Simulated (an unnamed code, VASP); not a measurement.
# The cost of calculations on PbSe

The system is a crystal of composition PbSe. A run at the G₀W₀@PBE level (2 atoms, 3×3×3 k mesh) finished in 15 min in VASP, with 1 MPI rank on an Intel Xeon 6975P-C (Granite Rapids).

Cell: 2 atoms, space group Pm-3m, edges of 3.784 Å, angles of 90°, 27.10 Å³ per atom. Single points, run with VASP 6.6.1. Settings: no spin polarisation.

| Method | Basis | k mesh | Gap (eV) | Pressure (GPa) | Wall time | Hardware | Notes |
| --- | --- | --- | --- | --- | --- | --- | --- |
| LDA | PAW (Pb_d, Se), 520 eV | 7×7×7 | none | −4.7 | 27 s | 1 MPI rank, AMD EPYC 7R13 (Zen 3) |  |
| PBE | PAW (Pb_d, Se), 520 eV | 7×7×7 | none | −0.2 | 11 s | 1 MPI rank, Intel Xeon 6975P-C (Granite Rapids) |  |
| r²SCAN | PAW (Pb_d, Se), 520 eV | 7×7×7 | 0.08 | −0.7 | 52 s | 1 MPI rank, AMD EPYC 7R13 (Zen 3) |  |
| HF | PAW (Pb_d, Se), 520 eV | 4×4×4 | 4.32 | 4.8 | 32 min | 1 MPI rank, AMD EPYC 7R43 (Zen 3) |  |
| HSE06 | PAW (Pb_d, Se), 520 eV | 4×4×4 | none | −1.1 | 22 min | 1 MPI rank, Intel Xeon Platinum 8259CL (Cascade Lake) |  |
| PBE0 | PAW (Pb_d, Se), 520 eV | 4×4×4 | none | −1.3 | 8.0 min | 1 MPI rank, Intel Xeon Platinum 8375C (Ice Lake) |  |
| G₀W₀@PBE | PAW (Pb_d_GW, Se_GW), 500 eV | 3×3×3 | 1.44 | – | 15 min | 1 MPI rank, Intel Xeon 6975P-C (Granite Rapids) | 134 bands; screening to 100 eV; low-scaling algorithm; PRECFOCK = Fast |

No ratio to PBE is drawn for the higher levels, since the runs differ in hardware or settings. The 1.44 eV of G₀W₀@PBE is a quasiparticle gap; its starting point has 1.48 eV. The times of r²SCAN, HF, HSE06 and PBE0 include a first step with PBE, which took 10 s, 16 s, 12 s and 5.2 s. Of the 15 min for G₀W₀@PBE, the GW step itself took 15 min. A busy host probably lengthened the run of HF.

The starting cell is the same as above. Relaxations of cell and atoms, computed with the unnamed code. Settings: plane waves to 420 eV with PAW; no spin polarisation.

| Method | k mesh | Relaxed volume (Å³/atom) | Gap (eV) | Hardware | Notes |
| --- | --- | --- | --- | --- | --- |
| revPBE-D4 | 7×7×7 | 25.81 | none | 2 threads, Arm Neoverse N1 |  |
| HF | 4×4×4 | 29.88 | 4.59 | 2 threads, Arm Neoverse V1 |  |
| HSE06 | 4×4×4 | 26.56 | none | 1 × NVIDIA H100 + 2 threads, AMD EPYC 7R13 (Zen 3) |  |
| PBE0 | 4×4×4 | 26.60 | none | 2 threads, Arm Neoverse V1 | also fields on a grid |

No ratio to revPBE-D4 is drawn for HSE06 or PBE0, since the runs differ in hardware and settings.

Another cell: 2 atoms, space group Pm-3m, edges of 3.834 Å, angles of 90°, 28.18 Å³ per atom. Single points, computed with VASP 6.6.1. Settings: no spin polarisation.

| Method | Basis | k mesh | Gap (eV) | Pressure (GPa) | Correlation energy (eV/atom) | Wall time | Hardware | Notes |
| --- | --- | --- | --- | --- | --- | --- | --- | --- |
| PBE | PAW (Pb_d, Se), 520 eV | 7×7×7 | none | −1.9 | – | 35 s | 1 MPI rank, Intel Xeon Platinum 8259CL (Cascade Lake) | also fields on a grid |
| RPA@PBE | PAW (Pb_d_GW, Se_GW), 400 eV | 3×3×3 | – | – | −13.761 | 11 min | 1 MPI rank, Intel Xeon 6975P-C (Granite Rapids) | response to 250 eV, extrapolated; PRECFOCK = Fast |

No cost ratio is given, since the runs differ in hardware and settings. Of the 11 min for RPA@PBE, the RPA step itself took 11 min.

Starting cell: 2 atoms, space group Pm-3m, edges of 3.784 Å, angles of 90°, 27.10 Å³ per atom. Relaxations of cell and atoms, computed with VASP 6.6.1. Settings: plane waves to 600 eV with PAW (Pb_d, Se); a 7×7×7 k mesh; no spin polarisation. Each run used 1 MPI rank on an Intel Xeon 6975P-C (Granite Rapids).

| Method | Relaxed volume (Å³/atom) | Gap (eV) | Wall time |
| --- | --- | --- | --- |
| PBE-D4 | 25.83 | none | 20 s |
| r²SCAN | 26.81 | 0.04 | 79 s |

No cost ratio is given, since the runs differ in settings. The cell relaxes to 26.81 Å³ per atom with r²SCAN, against 25.83 with PBE-D4. A busy host probably lengthened the run of PBE-D4.

Each step of the G₀W₀@PBE run was launched with `mpirun -np 1 vasp_std > vasp.out`.

Each time is the wall time of a single run on a host shared with other jobs, which makes it rough. Gaps are read on the k mesh, which can miss the band edges. The results hold for the settings shown, and need not be converged.
